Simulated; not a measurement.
# Timings for C2H5Si: PBE and PBE0

C2H5Si has 8 atoms, and is taken here as neutral and with spin multiplicity 2. A geometry optimisation at the PBE0-D4/def2-SVP level (71 basis functions) took 26 s, on 2 threads of an Arm Neoverse V1. Every run below took under a minute.

Neighbour distances at the start: Si–C 1.83 Å, C–C 1.35 Å, Si–H 1.28 to 1.45 Å, C–H 1.08 to 1.09 Å. Geometry optimisation, computed with an electronic-structure code. Settings: def2-SVP (71 functions); unrestricted. PBE0-D4 took 26 s on 2 threads of an Arm Neoverse V1. Result: energy −368.21491 hartree, dipole 1.17 D.

Neighbour distances at the start: Si–C 1.84 Å, C–C 1.34 Å, Si–H 1.07 to 1.49 Å, C–H 1.06 to 1.09 Å. Geometry optimisation, run with an electronic-structure code. Settings: def2-SVP (71 functions); unrestricted. PBE-D4 took 9.0 s on 2 threads of an Intel Xeon 6975P-C (Granite Rapids). Result: energy −368.17473 hartree, dipole 1.71 D.

The PBE0-D4 run was launched with `dft run input.yaml --threads 2 --pin off --max-ram 3072MiB --backend cpu --events-out ev --progress --plain --runs-dir out`.

Each time is the wall time of a single run on a host shared with other jobs, which makes it rough. The program was a development build of December 2026, and later builds may differ in speed. Unless noted, its times include a search for a lower state from other starts. Results belong to these settings; their convergence is not shown here.
